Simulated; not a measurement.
# Timings for CuH4O2Br2: PBE, PBE0 and more

CuH4O2Br2 has 9 atoms, and is taken here with a charge of +1 and with spin multiplicity 3, which need not be its ground state. A run at the PBE0-D4/def2-TZVP level (227 basis functions) needed 56 s, on 4 threads of an Arm Neoverse V1. Every run below took under five minutes.

Neighbour distances: Cu–Br 2.25 to 2.35 Å, Cu–O 2.03 to 2.41 Å, O–H 0.97 to 0.98 Å. Single points, run with an electronic-structure code. Settings: def2-TZVP (227 functions); unrestricted; no search from other starts. Each run used 4 threads of an Arm Neoverse V1.
- PBE-D4 (started from an earlier run): 21 s; energy −6940.36548 hartree
- LC-ωPBE (started from an earlier run): 33 s; energy −6940.49744 hartree
- PBE0-D4: 56 s; energy −6940.51506 hartree

No ratio to PBE-D4 is drawn for LC-ωPBE or PBE0-D4, because of different settings or a start from an earlier run.

The starting geometry is the same as above. Geometry optimisation, run with an electronic-structure code. Settings: def2-SVP (143 functions); unrestricted; no search from other starts. r²SCAN-D4 took 4.0 min on 4 threads of an Arm Neoverse V1. Result: energy −6940.42779 hartree.

The PBE0-D4/def2-TZVP run was launched with `dft run in.yaml --threads 4 --pin off --events-out ev --progress --plain --max-ram 4787MiB`.

Times are wall-clock times, each measured once on a shared host, where other jobs can slow it. The times of the program are those of a development build of December 2026. Results belong to these settings; their convergence is not shown here.
